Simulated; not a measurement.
# How long does r²SCAN take for CHF2MgSi?

CHF2MgSi has 6 atoms, and is taken here with a charge of −1 and with spin multiplicity 1. A run at the r²SCAN-D4/def2-SVPD level (119 basis functions) took 3.9 s, on 2 threads of an Intel Xeon at 2.5 GHz (Skylake/Cascade Lake). Every run below took under ten seconds.

Neighbour distances include: Mg–Si 2.46 Å, Mg–F 1.82 to 2.46 Å, Si–C 1.77 Å, C–F 1.49 Å. Single points, computed with an electronic-structure code. Each run used 2 threads of an Intel Xeon at 2.5 GHz (Skylake/Cascade Lake).

| Method | Basis | Energy (hartree) | Wall time | Notes |
| --- | --- | --- | --- | --- |
| r²SCAN-D4 | def2-SVPD (119 functions) | −727.52035 | 3.9 s | no search from other starts |
| HF | STO-3G (34 functions) | −716.47381 | 0.41 s |  |

No ratio is drawn from the two times, since the runs differ in settings.

The r²SCAN-D4/def2-SVPD run was launched with `dft run input.yaml --threads 2 --pin off --max-ram 4350MiB --events-out events.jsonl --progress --plain --runs-dir runs`.

Each time is the wall time of a single run on a shared host, where other jobs can slow it. The program was a development build of December 2026, and later builds may differ in speed. Unless noted, its times include a search for a lower state from other starts. Results belong to these settings; their convergence is not shown here.
